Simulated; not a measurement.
# BSiH2OCl: results and run times by method

BSiH2OCl (SMILES O=B[SiH2]Cl) has 6 atoms, and is taken here as neutral and with spin multiplicity 1. A run at the CCSD(T)/def2-TZVPP level (174 basis functions) finished in 41 s, on 2 threads of an Arm Neoverse V1. Every run below took under a minute.

Neighbour distances: Si–Cl 2.05 Å, B–Si 1.99 Å, B–O 1.20 Å, Si–H 1.48 Å. Single points, run with an electronic-structure code. Settings: def2-TZVPP (174 functions). Hardware for each run: 2 threads of an Arm Neoverse V1.
- PBE-D4: 2.1 s; energy −850.67050 hartree
- r²SCAN-D4: 4.5 s; energy −851.01378 hartree
- B3LYP-D4: 3.1 s; energy −851.17395 hartree
- PBE0-D4: 2.7 s; energy −850.73598 hartree, HOMO–LUMO gap 7.96 eV
- ωB97M-V: 10 s; energy −851.05073 hartree
- CCSD(T) (12 frozen orbitals): 41 s; energy −849.99466 hartree, correlation energy −0.68858 hartree

At the same numerical settings on the same kind of machine, r²SCAN-D4 took about 2.2 times as long as PBE-D4, ωB97M-V about 4.9 times and CCSD(T) about 20 times.

The CCSD(T) run was launched with `dft run in.yaml --threads 2 --pin off --events-out ev --progress --plain --max-ram 4352MiB`.

Times are wall-clock times, each measured once on a shared host, where other jobs can slow it. The program was a development build of December 2026, and later builds may differ in speed. Unless noted, its times include a search for a lower state from other starts. Results belong to these settings; their convergence is not shown here.
